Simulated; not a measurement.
The cost of calculations on CGeSi

CGeSi has 3 atoms, and is taken here with a charge of +1 and with spin multiplicity 2. A run at the CCSD(T)/6-31G* level (69 basis functions) needed 34 s, on 1 thread of an Arm Neoverse V1.

Neighbour distances: Ge–Si 2.39 Å, Ge–C 1.98 Å, Si–C 1.74 Å. Single points, computed with an electronic-structure code. Each run used 1 thread of an Arm Neoverse V1.

Method          Basis                   Energy (hartree)  Correlation energy (hartree)  Wall time  Notes
PBE             cc-pVDZ (59 functions)  −2403.62130       –                             10 s       unrestricted
r²SCAN          cc-pVDZ (59 functions)  −2404.05727       –                             22 s       unrestricted; also forces
HF              cc-pVDZ (59 functions)  −2401.72401       –                             9.5 s      unrestricted
B3LYP           cc-pVDZ (59 functions)  −2404.18308       –                             5.5 s      unrestricted
BHLYP           cc-pVDZ (59 functions)  −2404.07349       –                             6.5 s      unrestricted
ωB97M-V         cc-pVDZ (59 functions)  −2403.98265       –                             22 s       unrestricted; also forces
PBE-QIDH        cc-pVDZ (59 functions)  −2403.18144       –                             18 s       20 frozen orbitals; unrestricted
MP2             6-31G* (69 functions)   −2401.66540       −0.21556                      19 s       20 frozen orbitals; unrestricted
RPA@PBE         cc-pVDZ (59 functions)  −2402.12227       −0.45578                      15 s       20 frozen orbitals; unrestricted
SC-NEVPT2(9,9)  cc-pVDZ (59 functions)  −2401.96630       –                             21 s       frozen core; restricted open-shell
CCSD(T)         6-31G* (69 functions)   −2401.73918       −0.31729                      34 s       20 frozen orbitals; restricted open-shell

No ratio to PBE/cc-pVDZ is drawn for the higher levels, because of different settings or searches for a lower state. ⟨S²⟩ of the unrestricted determinant reaches 1.74, against 0.75 for a pure spin state. The T1 diagnostic reaches 0.098, so coupled cluster is less dependable here than usual.

The CCSD(T)/6-31G* run was launched with:
    dft run in.yaml --threads 1 --pin off --events-out ev --progress --plain --max-ram 2393MiB

Times are wall-clock times, each measured once on a shared host, where other jobs can slow it. The program was a development build of December 2026, and later builds may differ in speed. Unless noted, its times include a search for a lower state from other starts. The results hold for the settings shown, and need not be converged.
